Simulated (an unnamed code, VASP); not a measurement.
# What r²SCAN cost for Cs2PtSb2

The system is a crystal of composition Cs2PtSb2. A relaxation of cell and atoms at the r²SCAN+rVV10 level (10 atoms, 4×4×4 k mesh) needed 3.2 min in the unnamed code, on 4 threads of an Intel Xeon at 2.5 GHz (Skylake/Cascade Lake).

Starting cell: 10 atoms, space group P4/mbm, edges of 7.066, 7.066 and 6.319 Å, angles of 90°, 31.55 Å³ per atom. Relaxation of cell and atoms, run with the unnamed code. Settings: plane waves to 500 eV with PAW; a 4×4×4 k mesh; no spin polarisation. r²SCAN+rVV10 took 3.2 min on 4 threads of an Intel Xeon at 2.5 GHz (Skylake/Cascade Lake). Result: relaxed volume 31.84 Å³/atom, no gap.

The cell is the same as at the start above. Single point with forces and stress, computed with VASP 6.6.1. Settings: plane waves to 500 eV with PAW (Cs_sv, Pt, Sb); a 2×2×4 k mesh; no spin polarisation; PBEsol with 1 MPI rank on an Intel Xeon (Emerald Rapids). Result: no gap, pressure 0.1 GPa, largest force 0.032 eV/Å.

The r²SCAN+rVV10 run was launched with `dft run input.yaml --threads 4 --pin off --max-ram 4608MiB --backend cpu --events-out ev --progress --plain --runs-dir out`.

Times are wall-clock times, each measured once on a host shared with other jobs, which makes it rough. The unnamed code was a development build of December 2026, and later builds may differ in speed. The results hold for the settings shown, and need not be converged.
